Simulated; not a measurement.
Timings for TiV3: PBE and r²SCAN

The system is a crystal of composition TiV3. A relaxation of cell and atoms at the r²SCAN level (4 atoms, 6×6×6 k mesh) took 97 s, on 1 thread of an Intel Xeon at 2.7 GHz. Every run below took under five minutes.

Starting cell: 4 atoms, space group Pm-3m, edges of 3.733 Å, angles of 90°, 13.01 Å³ per atom. Relaxations of cell and atoms, run with an electronic-structure code. Settings: a 6×6×6 k mesh.

Method  Basis        Relaxed volume (Å³/atom)  Gap (eV)  Wall time  Hardware                         Notes
PBE     PAW, 420 eV  14.69                     none      3.3 s      1 thread, AMD EPYC 9R45 (Zen 5)  no spin polarisation
r²SCAN  PAW, 500 eV  14.56                     none      97 s       1 thread, Intel Xeon at 2.7 GHz  spin-polarised; also populations

No cost ratio is given, since the runs differ in hardware and settings.

The r²SCAN run was launched with:
    dft run input.yaml --threads 1 --pin off --max-ram 2560MiB --backend cpu --events-out ev --progress --plain --runs-dir out

Each time is the wall time of a single run on a host shared with other jobs, which makes it rough. The program was a development build of December 2026, and later builds may differ in speed. Some runs may not have reached the lowest state. The results hold for the settings shown, and need not be converged.
